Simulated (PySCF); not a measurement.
# C5H6BrFSi: results and run times by method

C5H6BrFSi (SMILES FCC1=C[SiH](Br)C=C1) has 14 atoms, and is taken here as neutral and with spin multiplicity 1. An NMR calculation at the PBE0/pcSseg-1 level (197 basis functions) needed 43 s in PySCF, on 1 thread of an AMD EPYC 7B13 (Zen 3). Every run below took under a minute.

Neighbour distances include: Si–Br 2.22 Å, Si–C 1.88 Å, C–F 1.37 Å, C–C 1.34 to 1.50 Å. NMR calculations, run with PySCF 2.14.0 (with in-house routines). Settings: density fitting.

| Method | Basis | Mean C shielding (ppm) | Mean H shielding (ppm) | HOMO–LUMO gap (eV) | Wall time | Hardware | Notes |
| --- | --- | --- | --- | --- | --- | --- | --- |
| BLYP | 3-21G (101 functions) | 90.2 | 27.51 | 3.16 | 14 s | 1 thread, Arm Neoverse V1 |  |
| PBE0 | pcSseg-1 (197 functions) | 53.1 | 25.73 | 4.99 | 43 s | 1 thread, AMD EPYC 7B13 (Zen 3) | also field gradients, a triplet excitation and fields on a grid |

No cost ratio is given, since the runs differ in hardware and settings.

Each time is the wall time of a single run on a shared host, where other jobs can slow it. The results hold for the settings shown, and need not be converged.
